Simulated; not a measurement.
# MgGeSiH4: results and run times by method

MgGeSiH4 has 7 atoms, and is taken here as neutral and with spin multiplicity 1. A run at the r²SCAN-D4/def2-SVP level (88 basis functions) finished in 2.6 s, on 1 thread of an Arm Neoverse V2.

Neighbour distances include: Ge–Si 2.41 Å, Mg–Ge 3.05 Å, Mg–Si 2.51 Å, Ge–H 1.53 to 1.59 Å. Single points, computed with an electronic-structure code. Each one ran with 1 thread of an Arm Neoverse V2.

| Method | Basis | Energy (hartree) | Wall time | Notes |
| --- | --- | --- | --- | --- |
| r²SCAN-D4 | def2-SVP (88 functions) | −2568.38948 | 2.6 s | no search from other starts |
| HF | STO-3G (40 functions) | −2536.66911 | 0.20 s |  |

No cost ratio is given, since the runs differ in settings.

The r²SCAN-D4/def2-SVP run was launched with `dft run input.yaml --threads 1 --pin off --max-ram 2610MiB --events-out events.jsonl --progress --plain --runs-dir runs`.

Times are wall-clock times, each measured once on a shared host, where other jobs can slow it. The program was a development build of December 2026, and later builds may differ in speed. Unless noted, its times include a search for a lower state from other starts. Results belong to these settings; their convergence is not shown here.
